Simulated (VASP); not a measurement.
# The cost of calculations on Hf6F

The system is a crystal of composition Hf6F. A run at the r²SCAN level (7 atoms, 6×6×6 k mesh) needed 23 min in VASP, with 1 MPI rank on an Intel Xeon.

Cell: 7 atoms, space group R-3, edges of 6.113 Å, angles of 54.7°, 20.24 Å³ per atom. Single points with forces and stress, computed with VASP 6.6.1. Settings: a 6×6×6 k mesh; no spin polarisation. Each one ran with 1 MPI rank on an Intel Xeon.

| Method | Basis | Gap (eV) | Pressure (GPa) | Largest force (eV/Å) | Wall time |
| --- | --- | --- | --- | --- | --- |
| PBE | PAW (F, Hf_pv), 600 eV | none | −0.8 | 0.038 | 5.8 min |
| r²SCAN | PAW (F, Hf_pv), 660 eV | none | −2.9 | 0.221 | 23 min |

No ratio is drawn from the two times, since the runs differ in settings. The time of r²SCAN includes a first step with PBE, which took 5.9 min.

Each step of the r²SCAN run was launched with `mpirun -np 1 vasp_std > vasp.out`.

Times are wall-clock times, each measured once on a shared host, where other jobs can slow it. The results hold for the settings shown, and need not be converged.
